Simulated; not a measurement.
# Timings for C6H9FGeO6: LDA, CCSD(T) and more

C6H9FGeO6 has 23 atoms, and is taken here as neutral and with spin multiplicity 1. A run at the CCSD(T)/def2-TZVPP level (577 basis functions) finished in 1.8 min, on one NVIDIA H100 GPU and 11 threads of an AMD EPYC 7R13 (Zen 3). Every run below took under five minutes.

Neighbour distances include: Ge–F 1.73 Å, Ge–O 1.81 to 2.07 Å, Ge–C 2.33 to 2.35 Å, C–O 1.21 to 1.33 Å. Single points, run with an electronic-structure code. Each run used one NVIDIA H100 GPU and 11 threads of an AMD EPYC 7R13 (Zen 3).

| Method | Basis | Energy (hartree) | Correlation energy (hartree) | HOMO–LUMO gap (eV) | Dipole (D) | Wall time | Notes |
| --- | --- | --- | --- | --- | --- | --- | --- |
| LDA | def2-TZVPP (577 functions) | −2853.66870 | – | 4.31 | – | 9.0 s |  |
| BLYP-D4 | def2-TZVPP (577 functions) | −2862.70342 | – | 4.37 | – | 8.0 s |  |
| B97M-V | def2-TZVPP (577 functions) | −2862.23455 | – | 5.20 | – | 9.5 s |  |
| r²SCAN-D4 | def2-TZVPP (577 functions) | −2862.39397 | – | 4.95 | 3.67 | 13 s | also forces |
| HSE06-D4 | def2-TZVPP (577 functions) | −2861.64507 | – | 6.34 | – | 8.0 s |  |
| PBE0-D4 | def2-TZVPP (577 functions) | −2861.68213 | – | 7.14 | – | 6.0 s |  |
| ωB97X-V | def2-TZVPP (577 functions) | −2862.34221 | – | 12.01 | – | 4.8 s |  |
| B2PLYP | def2-TZVPP (577 functions) | −2861.86725 | – | – | – | 5.5 s | 22 frozen orbitals |
| MP2 | def2-QZVPP (1100 functions) | −2860.35845 | −3.31797 | – | – | 13 s | 22 frozen orbitals |
| RPA@PBE | def2-TZVPP (577 functions) | −2861.15100 | −4.39207 | – | – | 7.0 s | 22 frozen orbitals |
| CCSD(T) | def2-TZVPP (577 functions) | −2859.96820 | −3.00453 | – | – | 1.8 min | 22 frozen orbitals |

No ratio to LDA/def2-TZVPP is drawn for the higher levels, because of different settings or a GPU on a shared host.

The CCSD(T)/def2-TZVPP run was launched with `dft run in.yaml --threads 11 --pin off --events-out ev --progress --plain --max-ram 174080MiB --backend cuda --devices 0, --max-vram 75GiB`.

Each time is the wall time of a single run on a shared host, where other jobs can slow it. The times of the program are those of a development build of December 2026. Unless noted, its times include a search for a lower state from other starts. Results belong to these settings; their convergence is not shown here.
